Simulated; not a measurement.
# GaNHOCl at 3 levels of theory: results, times and hardware

GaNHOCl (SMILES O=[N][GaH][Cl]) has 5 atoms, and is taken here as neutral and with spin multiplicity 1. A run at the CCSD(T)/def2-TZVP level (153 basis functions) finished in 85 s, on 1 thread of an Arm Neoverse V1.

Neighbour distances: Ga–Cl 2.17 Å, Ga–N 2.08 Å, N–O 1.19 Å, Ga–H 1.58 Å. Single points, computed with an electronic-structure code. Hardware for each run: 1 thread of an Arm Neoverse V1.
- PBE0 (def2-TZVPD, 186 functions; also forces): 10 s; energy −2515.10656 hartree, HOMO–LUMO gap 2.83 eV, dipole 1.29 D
- CCSD(T) (def2-TZVP, 153 functions; 16 frozen orbitals): 85 s; energy −2513.53921 hartree, correlation energy −0.88183 hartree

No ratio is drawn from the two times, since the runs differ in settings.

Another geometry was used too. Neighbour distances: Ga–Cl 2.08 Å, Ga–N 2.01 Å, N–O 1.20 Å, Ga–H 1.60 Å. Single point, run with an electronic-structure code. Settings: def2-SVP (83 functions); no search from other starts. r²SCAN-D4 took 2.5 s on 1 thread of an Arm Neoverse V1. Result: energy −2514.98442 hartree.

The CCSD(T)/def2-TZVP run was launched with `dft run input.yaml --threads 1 --pin off --max-ram 2610MiB --events-out events.jsonl --progress --plain --runs-dir runs`.

Each time is the wall time of a single run on a shared host, where other jobs can slow it. The program was a development build of December 2026, and later builds may differ in speed. Unless noted, its times include a search for a lower state from other starts. Results belong to these settings; their convergence is not shown here.
